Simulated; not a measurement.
# What r²SCAN and PBE0 cost for AlSiOF2

AlSiOF2 (SMILES [F][Al]([F])[O+]=[Si]) has 5 atoms, and is taken here with a charge of +1 and with spin multiplicity 3, which need not be its ground state. A run at the PBE0/def2-TZVPD level (206 basis functions) needed 1.8 min, on 1 thread of an AMD EPYC (Zen 3). Every run below took under five minutes.

Neighbour distances: Al–F 1.63 Å, Si–O 1.57 Å, Al–O 1.78 Å. Single point, computed with an electronic-structure code. Settings: def2-TZVPD (206 functions); unrestricted. PBE0 took 1.8 min on 1 thread of an AMD EPYC (Zen 3). Result: energy −806.24947 hartree.

Another geometry was used too. Neighbour distances: Al–F 1.62 Å, Si–O 1.53 Å, Al–O 1.76 Å. Single point, computed with an electronic-structure code. Settings: def2-SVP (78 functions); unrestricted; no search from other starts. r²SCAN-D4 took 12 s on 1 thread of an AMD EPYC (Zen 3). Result: energy −806.04869 hartree.

The PBE0/def2-TZVPD run was launched with `dft run input.yaml --threads 1 --pin off --max-ram 2610MiB --events-out events.jsonl --progress --plain --runs-dir runs`.

Each time is the wall time of a single run on a shared host, where other jobs can slow it. The program was a development build of December 2026, and later builds may differ in speed. Unless noted, its times include a search for a lower state from other starts. Results belong to these settings; their convergence is not shown here.
